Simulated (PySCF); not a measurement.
# C5H7FO3 at 3 levels of theory: results, times and hardware

C5H7FO3 (SMILES C=CC1OCOC(F)O1) has 16 atoms, and is taken here as neutral and with spin multiplicity 1. An NMR calculation at the PBE0/pcSseg-1 level (188 basis functions) took 21 s in PySCF, on 1 thread of an Arm Neoverse V2. Every run below took under a minute.

Neighbour distances: C–F 1.39 Å, C–O 1.36 to 1.43 Å, C–C 1.32 to 1.50 Å, C–H 1.08 to 1.11 Å. NMR calculations, run with PySCF 2.14.0 (with in-house routines). Settings: density fitting.
- OLYP (def2-SVP, 161 functions): 31 s on 1 thread of an Arm Neoverse V1; mean C shielding 84.5 ppm, mean H shielding 26.15 ppm, HOMO–LUMO gap 5.61 eV
- OPBE (6-31++G**, 204 functions; continuum solvent, benzene): 28 s on 1 thread of an Arm Neoverse V1; mean C shielding 89.9 ppm, mean H shielding 25.64 ppm, HOMO–LUMO gap 5.58 eV
- PBE0 (pcSseg-1, 188 functions; also field gradients): 21 s on 1 thread of an Arm Neoverse V2; mean C shielding 70.9 ppm, mean H shielding 25.87 ppm, HOMO–LUMO gap 8.08 eV

No ratio to OLYP/def2-SVP is drawn for PBE0/pcSseg-1, since the runs differ in hardware and settings.

Each time is the wall time of a single run on a shared host, where other jobs can slow it. Results belong to these settings; their convergence is not shown here.
